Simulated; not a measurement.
What BLYP and CCSD(T) cost for C3H4N2S

C3H4N2S (SMILES N=C=C=C(N)S) has 10 atoms, and is taken here as neutral and with spin multiplicity 1. A run at the CCSD(T)/def2-TZVPP level (253 basis functions) took 2.6 min, on 4 threads of an Arm Neoverse V2.

Neighbour distances include: C–S 1.77 Å, C–N 1.23 to 1.36 Å, C–C 1.26 to 1.33 Å, S–H 1.34 Å. Single points, run with an electronic-structure code. Hardware for each run: 4 threads of an Arm Neoverse V2.

Method      Basis                       Energy (hartree)  Correlation energy (hartree)  HOMO–LUMO gap (eV)  Dipole (D)  Wall time  Notes
BLYP-D4     def2-TZVPP (253 functions)  −624.40376        –                             3.31                –           1.9 s
revPBE-D4   def2-TZVPP (253 functions)  −624.35026        –                             3.34                –           1.8 s
B97M-V      def2-TZVPP (253 functions)  −624.33512        –                             3.74                –           7.5 s
r²SCAN-D4   def2-TZVPP (253 functions)  −624.29940        –                             3.63                3.43        3.8 s      also forces
HSE06-D4    def2-TZVPP (253 functions)  −624.03043        –                             4.39                –           2.9 s
PBE0-D4     def2-TZVPP (253 functions)  −624.04940        –                             5.14                –           2.6 s
r²SCANh-D4  def2-TZVPP (253 functions)  −624.28087        –                             4.31                –           4.4 s
B2PLYP      def2-TZVPP (253 functions)  −624.13494        –                             –                   –           5.5 s      10 frozen orbitals
MP2         def2-QZVPP (475 functions)  −623.50990        −1.11993                      –                   –           21 s       10 frozen orbitals
RPA@PBE     def2-TZVPP (253 functions)  −623.95281        −1.65364                      –                   –           5.0 s      10 frozen orbitals
CCSD(T)     def2-TZVPP (253 functions)  −623.49587        −1.12681                      –                   –           2.6 min    10 frozen orbitals

At the same numerical settings on the same kind of machine, B2PLYP/def2-TZVPP took about 3.0 times as long as BLYP-D4/def2-TZVPP, RPA@PBE/def2-TZVPP about 2.7 times and CCSD(T)/def2-TZVPP about 84 times. No ratio to BLYP-D4/def2-TZVPP is drawn for r²SCAN-D4/def2-TZVPP or MP2/def2-QZVPP, since the runs differ in settings.

The CCSD(T)/def2-TZVPP run was launched with:
    dft run in.yaml --threads 4 --pin off --events-out ev --progress --plain --max-ram 10444MiB

Times are wall-clock times, each measured once on a host shared with other jobs, which makes it rough. The times of the program are those of a development build of December 2026. Unless noted, its times include a search for a lower state from other starts. Results belong to these settings; their convergence is not shown here.
